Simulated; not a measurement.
# Mg3CdO4: results and run times by method

The system is a periodic cell of composition Mg3CdO4. A run at the HSE06 level (128 atoms, 1×1×1 k mesh) needed 42 s, on one NVIDIA GB200 GPU and 8 threads of an Arm Neoverse V2. Every run below took under a minute.

Cell: 128 atoms, space group P1, edges of 12.330 Å, angles of 60°, 10.35 Å³ per atom. Single points with forces, populations and analysis of states, computed with an electronic-structure code. Settings: a 1×1×1 k mesh; no spin polarisation. Hardware for each run: one NVIDIA GB200 GPU and 8 threads of an Arm Neoverse V2.

| Method | Basis | Gap (eV) | Largest force (eV/Å) | Wall time |
| --- | --- | --- | --- | --- |
| r²SCAN | PAW, 500 eV | 2.59 | 0.105 | 5.0 s |
| HSE06 | PAW, 420 eV | 3.50 | 0.149 | 42 s |

No ratio is drawn from the two times, since the runs differ in settings.

The HSE06 run was launched with `dft run in.yaml --threads 8 --pin off --max-ram 118750MiB --runs-dir r --events-out ev --progress --plain --backend cuda --devices 0, --max-vram 170GiB`.

Times are wall-clock times, each measured once on a shared host, where other jobs can slow it. Other jobs may have used the GPU too. The program was a development build of December 2026, and later builds may differ in speed. Gaps are read on the k mesh, which can miss the band edges. The results hold for the settings shown, and need not be converged.
